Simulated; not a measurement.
How long does CCSD(T) take for CH2BrSi?

CH2BrSi has 5 atoms, and is taken here with a charge of +1 and with spin multiplicity 1. A run at the CCSD(T)/def2-TZVPP level (149 basis functions) needed 25 s, on 2 threads of an Intel Xeon Platinum 8259CL (Cascade Lake). Every run below took under a minute.

Neighbour distances: Si–Br 2.10 Å, Si–C 1.72 Å, C–H 1.09 Å. Single points, run with an electronic-structure code. Settings: def2-TZVPP (149 functions). Hardware for each run: 2 threads of an Intel Xeon Platinum 8259CL (Cascade Lake).

Method     Energy (hartree)  Correlation energy (hartree)  HOMO–LUMO gap (eV)  Wall time  Notes
PBE-D4     −2902.04642       –                             –                   2.1 s
r²SCAN-D4  −2902.55926       –                             –                   3.8 s
B3LYP-D4   −2902.67951       –                             –                   2.7 s
PBE0-D4    −2902.15646       –                             3.88                2.7 s
ωB97M-V    −2902.44014       –                             –                   8.5 s
CCSD(T)    −2900.64196       −0.57994                      –                   25 s       15 frozen orbitals

On like hardware and at like settings, r²SCAN-D4 took about 1.8 times as long as PBE-D4, ωB97M-V about 4.1 times and CCSD(T) about 12 times.

The CCSD(T) run was launched with:
    dft run in.yaml --threads 2 --pin off --events-out ev --progress --plain --max-ram 4352MiB

Each time is the wall time of a single run on a host shared with other jobs, which makes it rough. The times of the program are those of a development build of December 2026. Unless noted, its times include a search for a lower state from other starts. Results belong to these settings; their convergence is not shown here.
